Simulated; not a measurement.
# B2Si: results and run times by method

B2Si has 3 atoms, and is taken here with a charge of +1 and with spin multiplicity 4, which need not be its ground state. A run at the CCSDT(Q)/cc-pVDZ level (46 basis functions) took 31 s, on 1 thread of an Arm Neoverse V1. Every run below took under a minute.

Neighbour distances: B–Si 1.87 Å, B–B 1.54 Å. Single points, run with an electronic-structure code.

| Method | Basis | Energy (hartree) | Correlation energy (hartree) | Wall time | Hardware | Notes |
| --- | --- | --- | --- | --- | --- | --- |
| PBE | cc-pVDZ (46 functions) | −338.41323 | – | 3.7 s | 1 thread, Arm Neoverse V1 | unrestricted |
| B97M-V | cc-pVDZ (46 functions) | −338.59863 | – | 14 s | 1 thread, Arm Neoverse V1 | unrestricted |
| r²SCAN | cc-pVDZ (46 functions) | −338.57976 | – | 12 s | 1 thread, Arm Neoverse V1 | unrestricted |
| HF | cc-pVDZ (46 functions) | −337.83139 | – | 1.6 s | 1 thread, Arm Neoverse V1 | unrestricted |
| B3LYP | cc-pVDZ (46 functions) | −338.66557 | – | 3.0 s | 1 thread, Arm Neoverse V1 | unrestricted |
| PBE0 | cc-pVDZ (46 functions) | −338.44807 | – | 3.2 s | 1 thread, Arm Neoverse V1 | unrestricted |
| ωB97M-V | cc-pVDZ (46 functions) | −338.60684 | – | 6.0 s | 1 thread, Arm Neoverse V1 | unrestricted |
| B2PLYP | cc-pVDZ (46 functions) | −338.46031 | – | 3.7 s | 1 thread, Arm Neoverse V1 | 7 frozen orbitals; unrestricted |
| MP2 | cc-pVDZ (46 functions) | −337.97196 | −0.14056 | 2.0 s | 1 thread, Arm Neoverse V1 | 7 frozen orbitals; unrestricted; also forces |
| RPA@PBE | cc-pVDZ (46 functions) | −338.13226 | −0.32367 | 5.5 s | 1 thread, Arm Neoverse V1 | 7 frozen orbitals; unrestricted |
| SC-NEVPT2(5,7) | cc-pVDZ (46 functions) | −337.98087 | – | 4.5 s | 1 thread, Arm Neoverse V1 | frozen core; restricted open-shell; also forces |
| CCSD(T) | cc-pVDZ (46 functions) | −338.02034 | −0.19200 | 7.0 s | 1 thread, Arm Neoverse V1 | 7 frozen orbitals; restricted open-shell |
| CCSD(T) | cc-pVTZ (94 functions) | −338.07072 | −0.22560 | 8.5 s | 1 × NVIDIA H100 + 2 threads, AMD EPYC 7R13 (Zen 3) | 7 frozen orbitals; restricted open-shell; also forces |
| CCSDT(Q) | cc-pVDZ (46 functions) | −338.02331 | −0.19497 | 31 s | 1 thread, Arm Neoverse V1 | 7 frozen orbitals; restricted open-shell |

No ratio to PBE/cc-pVDZ is drawn for the higher levels, because of different hardware or settings or searches for a lower state. CCSDT(Q)/cc-pVDZ lies 2.97 millihartree below CCSD(T)/cc-pVDZ.

The CCSDT(Q)/cc-pVDZ run was launched with `dft run in.yaml --threads 1 --pin off --events-out ev --progress --plain --max-ram 2393MiB`.

Each time is the wall time of a single run on a shared host, where other jobs can slow it. Other jobs may have used the GPU too. The times of the program are those of a development build of December 2026. Unless noted, its times include a search for a lower state from other starts. Results belong to these settings; their convergence is not shown here.
